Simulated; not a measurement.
# How long does PBE0 take for CH3AuSSi?

CH3AuSSi (SMILES C[Si](=S)[Au]) has 7 atoms, and is taken here as neutral and with spin multiplicity 3, which need not be its ground state. A run at the PBE0/def2-TZVPD level (196 basis functions) finished in 54 s, on 2 threads of an Arm Neoverse V1. Every run below took under a minute.

Neighbour distances: Au–Si 2.29 Å, Si–S 1.96 Å, Si–C 1.87 Å, C–H 1.10 Å. Single point, computed with an electronic-structure code. Settings: def2-TZVPD (196 functions); unrestricted; core potential. PBE0 took 54 s on 2 threads of an Arm Neoverse V1. Result: energy −863.02124 hartree.

Another geometry was used too. Neighbour distances: Au–Si 2.32 Å, Si–S 2.00 Å, Si–C 1.90 Å, C–H 1.09 Å. Single point, run with an electronic-structure code. Settings: def2-SVP (97 functions); unrestricted; no search from other starts; core potential. r²SCAN-D4 took 6.3 s on 2 threads of an Arm Neoverse V1. Result: energy −863.03472 hartree.

The PBE0/def2-TZVPD run was launched with `dft run input.yaml --threads 2 --pin off --max-ram 4350MiB --events-out events.jsonl --progress --plain --runs-dir runs`.

Times are wall-clock times, each measured once on a host shared with other jobs, which makes it rough. The program was a development build of December 2026, and later builds may differ in speed. Unless noted, its times include a search for a lower state from other starts. Results belong to these settings; their convergence is not shown here.
